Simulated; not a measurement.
# Timings for C2H6AlB: PBE, CCSD(T) and more

C2H6AlB has 10 atoms, and is taken here as neutral and with spin multiplicity 1. A run at the CCSD(T)/def2-TZVPP level (219 basis functions) needed 76 s, on 2 threads of an Arm Neoverse V1.

Neighbour distances: Al–C 1.92 Å, B–C 1.37 to 1.53 Å, Al–H 1.59 Å, C–H 1.08 to 1.10 Å. Single points, computed with an electronic-structure code. Settings: def2-TZVPP (219 functions). Each run used 2 threads of an Arm Neoverse V1.
- PBE-D4: 2.7 s; energy −346.81678 hartree
- r²SCAN-D4: 5.5 s; energy −347.01434 hartree
- B3LYP-D4: 3.1 s; energy −347.15675 hartree
- PBE0-D4: 3.4 s; energy −346.85947 hartree, HOMO–LUMO gap 6.03 eV
- ωB97M-V: 11 s; energy −347.03046 hartree
- CCSD(T) (8 frozen orbitals): 76 s; energy −346.42059 hartree, correlation energy −0.57867 hartree

At the same numerical settings on the same kind of machine, r²SCAN-D4 took about 2.0 times as long as PBE-D4, ωB97M-V about 4.1 times and CCSD(T) about 28 times.

The CCSD(T) run was launched with `dft run in.yaml --threads 2 --pin off --events-out ev --progress --plain --max-ram 4352MiB`.

Each time is the wall time of a single run on a host shared with other jobs, which makes it rough. The program was a development build of December 2026, and later builds may differ in speed. Unless noted, its times include a search for a lower state from other starts. The results hold for the settings shown, and need not be converged.
